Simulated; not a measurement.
# The cost of calculations on C3H11BSi

C3H11BSi (SMILES CCBC[SiH3]) has 16 atoms, and is taken here as neutral and with spin multiplicity 1. A run at the CCSD(T)/def2-TZVPP level (320 basis functions) took 23 min, on 4 threads of an Arm Neoverse V1.

Neighbour distances include: Si–C 1.89 Å, C–C 1.52 Å, B–C 1.54 to 1.56 Å, Si–H 1.49 Å. Single points, computed with an electronic-structure code. Hardware for each run: 4 threads of an Arm Neoverse V1.

| Method | Basis | Energy (hartree) | Correlation energy (hartree) | HOMO–LUMO gap (eV) | Dipole (D) | Wall time | Notes |
| --- | --- | --- | --- | --- | --- | --- | --- |
| BLYP-D4 | def2-TZVPP (320 functions) | −435.26053 | – | 5.29 | – | 3.4 s |  |
| revPBE-D4 | def2-TZVPP (320 functions) | −435.26475 | – | 5.29 | – | 3.1 s |  |
| B97M-V | def2-TZVPP (320 functions) | −435.28366 | – | 5.89 | – | 14 s |  |
| r²SCAN-D4 | def2-TZVPP (320 functions) | −435.21821 | – | 5.84 | 0.88 | 7.5 s | also forces |
| HF | cc-pVDZ (129 functions) | −433.63192 | – | – | 0.81 | 4.4 s | also forces |
| BHLYP-D4 | def2-TZVPP (320 functions) | −435.26476 | – | 9.88 | – | 4.9 s |  |
| HSE06-D4 | def2-TZVPP (320 functions) | −435.01855 | – | 6.74 | – | 5.5 s |  |
| PBE0-D4 | def2-TZVPP (320 functions) | −435.03619 | – | 7.53 | – | 4.6 s |  |
| PBE-QIDH | def2-TZVPP (320 functions) | −434.92377 | – | – | – | 9.5 s | 9 frozen orbitals |
| MP2 | def2-QZVPP (628 functions) | −434.51671 | −0.80965 | – | – | 47 s | 9 frozen orbitals |
| RPA@PBE | def2-TZVPP (320 functions) | −435.00008 | −1.36281 | – | – | 9.0 s | 9 frozen orbitals |
| CCSD(T) | def2-TZVPP (320 functions) | −434.55316 | −0.86215 | – | – | 23 min | 9 frozen orbitals |

On like hardware and at like settings, PBE-QIDH/def2-TZVPP took about 2.8 times as long as BLYP-D4/def2-TZVPP, RPA@PBE/def2-TZVPP about 2.7 times and CCSD(T)/def2-TZVPP about 400 times. No ratio to BLYP-D4/def2-TZVPP is drawn for r²SCAN-D4/def2-TZVPP or MP2/def2-QZVPP, since the runs differ in settings.

The CCSD(T)/def2-TZVPP run was launched with `dft run in.yaml --threads 4 --pin off --events-out ev --progress --plain --max-ram 10444MiB`.

Each time is the wall time of a single run on a host shared with other jobs, which makes it rough. The program was a development build of December 2026, and later builds may differ in speed. Unless noted, its times include a search for a lower state from other starts. The results hold for the settings shown, and need not be converged.
